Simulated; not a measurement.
# B7 at 8 levels of theory: results, times and hardware

B7 has 7 atoms, and is taken here with a charge of −1 and with spin multiplicity 1. A run at the CCSD(T)/def2-TZVPPD level (259 basis functions) finished in 5.0 min, on 4 threads of an AMD EPYC 7B13 (Zen 3), building on an earlier run. Every run below took under ten minutes.

Neighbour distances: B–B 1.60 to 1.92 Å. Single points, run with an electronic-structure code. Settings: no search from other starts; started from an earlier run. Each run used 4 threads of an AMD EPYC 7B13 (Zen 3).

| Method | Basis | Energy (hartree) | Correlation energy (hartree) | HOMO–LUMO gap (eV) | Wall time | Notes |
| --- | --- | --- | --- | --- | --- | --- |
| BLYP-D4 | def2-TZVPD (259 functions) | −173.71046 | – | 1.68 | 2.3 s |  |
| PBE-D4 | def2-TZVPD (259 functions) | −173.53636 | – | 1.72 | 2.5 s | also forces |
| r²SCAN-D4 | def2-TZVPD (259 functions) | −173.68245 | – | 1.91 | 3.7 s |  |
| HSE06-D4 | def2-TZVPD (259 functions) | −173.53631 | – | 2.42 | 3.0 s |  |
| PBE0-D4 | def2-TZVPD (259 functions) | −173.54882 | – | 3.15 | 3.2 s |  |
| r²SCANh-D4 | def2-TZVPD (259 functions) | −173.67270 | – | 2.46 | 4.2 s |  |
| MP2 | def2-TZVPD (259 functions) | −173.24814 | −0.75497 | – | 3.8 s | 7 frozen orbitals |
| CCSD(T) | def2-TZVPPD (259 functions) | −173.30079 | −0.80761 | – | 5.0 min | 7 frozen orbitals |

No ratio to PBE-D4/def2-TZVPD is drawn for the higher levels, since the runs differ in settings.

The CCSD(T)/def2-TZVPPD run was launched with `dft run in.yaml --threads 4 --pin off --events-out ev --progress --plain --max-ram 4787MiB`.

Each time is the wall time of a single run on a shared host, where other jobs can slow it. The times of the program are those of a development build of December 2026. Results belong to these settings; their convergence is not shown here.
